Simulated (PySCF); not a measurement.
# The cost of calculations on C7H11Ce

C7H11Ce has 19 atoms, and is taken here as neutral and with spin multiplicity 1. A run at the r²SCAN level (186 basis functions) finished in 21 s in PySCF, on 4 threads of an Arm Neoverse V2, building on an earlier run.

Neighbour distances: Ce–C 2.51 to 2.84 Å, C–C 1.41 to 1.42 Å, C–H 1.09 to 1.11 Å. Single points with forces, computed with PySCF 2.14.0. Settings: Ce lcecp-1-SVP with ECP47, C def2-SVP, H def2-SVP (186 functions); density fitting; one f electron in the core, outside the multiplicity; started from an earlier run. Each one ran with 4 threads of an Arm Neoverse V2.
- TPSS: 20 s; energy −305.46487 hartree, HOMO–LUMO gap 2.34 eV, dipole 0.74 D
- r²SCAN: 21 s; energy −305.23616 hartree, HOMO–LUMO gap 2.64 eV, dipole 0.49 D

No ratio is drawn from the two times, because of a start from an earlier run.

The r²SCAN run was launched with `OMP_NUM_THREADS=4 python run.py`.

Each time is the wall time of a single run on a shared host, where other jobs can slow it. The results hold for the settings shown, and need not be converged.
